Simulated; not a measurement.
Timings for CI4: HF and r²SCAN

CI4 (SMILES II.I[C]I) has 5 atoms, and is taken here as neutral and with spin multiplicity 1. A run at the r²SCAN-D4/def2-SVP level (118 basis functions) needed 5.4 s, on 2 threads of an Intel Xeon at 2.5 GHz (Skylake/Cascade Lake). Every run below took under a minute.

Neighbour distances: I–I 2.66 Å, C–I 2.07 Å. No bond of normal length joins CI2 and I2, which come within 3.17 Å. Single points, computed with an electronic-structure code. Each one ran with 2 threads of an Intel Xeon at 2.5 GHz (Skylake/Cascade Lake).

Method     Basis                     Energy (hartree)  Wall time  Notes
r²SCAN-D4  def2-SVP (118 functions)  −1229.20404       5.4 s      no search from other starts; core potential
HF         STO-3G (113 functions)    −27440.04402      11 s

No cost ratio is given, since the runs differ in settings.

The r²SCAN-D4/def2-SVP run was launched with:
    dft run input.yaml --threads 2 --pin off --max-ram 4350MiB --events-out events.jsonl --progress --plain --runs-dir runs

Each time is the wall time of a single run on a shared host, where other jobs can slow it. The times of the program are those of a development build of December 2026. Unless noted, its times include a search for a lower state from other starts. Results belong to these settings; their convergence is not shown here.
